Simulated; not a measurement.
# Timings for GaGeH3O: HF and r²SCAN

GaGeH3O (SMILES [OH+]1[GaH][GeH-]1) has 6 atoms, and is taken here as neutral and with spin multiplicity 1. A run at the r²SCAN-D4/def2-SVP level (93 basis functions) needed 1.5 s, on 2 threads of an Intel Xeon Platinum 8259CL (Cascade Lake). Every run below took under ten seconds.

Neighbour distances include: Ga–Ge 2.52 Å, Ge–O 1.98 Å, Ga–O 2.15 Å, Ge–H 1.66 Å. Single points, computed with an electronic-structure code. Hardware for each run: 2 threads of an Intel Xeon Platinum 8259CL (Cascade Lake).
- r²SCAN-D4 (def2-SVP, 93 functions; no search from other starts): 1.5 s; energy −4078.24815 hartree, HOMO–LUMO gap 3.19 eV
- HF (STO-3G, 44 functions): 0.97 s; energy −4028.10822 hartree

No cost ratio is given, since the runs differ in settings.

The r²SCAN-D4/def2-SVP run was launched with `dft run input.yaml --threads 2 --pin off --max-ram 4350MiB --events-out events.jsonl --progress --plain --runs-dir runs`.

Each time is the wall time of a single run on a host shared with other jobs, which makes it rough. The program was a development build of December 2026, and later builds may differ in speed. Unless noted, its times include a search for a lower state from other starts. Results belong to these settings; their convergence is not shown here.
